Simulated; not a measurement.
# K3CaP2O8 at 2 levels of theory: results, times and hardware

The system is a crystal of composition K3CaP2O8. A run at the r²SCAN level (14 atoms, 7×7×5 k mesh) finished in 2.0 min, on 1 thread of an Intel Xeon 6975P-C (Granite Rapids). Every run below took under five minutes.

Cell: 14 atoms, space group C2/m, edges of 5.818, 5.818 and 7.540 Å, angles of 93.3°, 93.3° and 59.4°, 15.65 Å³ per atom. Single points with forces, stress, populations and field gradients, run with an electronic-structure code. Settings: no spin polarisation. Each run used 1 thread of an Intel Xeon 6975P-C (Granite Rapids).

| Method | Basis | k mesh | Gap (eV) | Pressure (GPa) | Largest force (eV/Å) | Wall time |
| --- | --- | --- | --- | --- | --- | --- |
| PBE | PAW, 420 eV | 6×6×4 | none | 0.2 | 0.567 | 45 s |
| r²SCAN | PAW, 500 eV | 7×7×5 | none | −3.5 | 0.781 | 2.0 min |

No cost ratio is given, since the runs differ in settings. The forces show that the atoms are well away from equilibrium.

The r²SCAN run was launched with `dft run input.yaml --threads 1 --pin off --max-ram 3072MiB --backend cpu --events-out ev --progress --plain --runs-dir out`.

Times are wall-clock times, each measured once on a host shared with other jobs, which makes it rough. The times of the program are those of a development build of December 2026. Results belong to these settings; their convergence is not shown here.
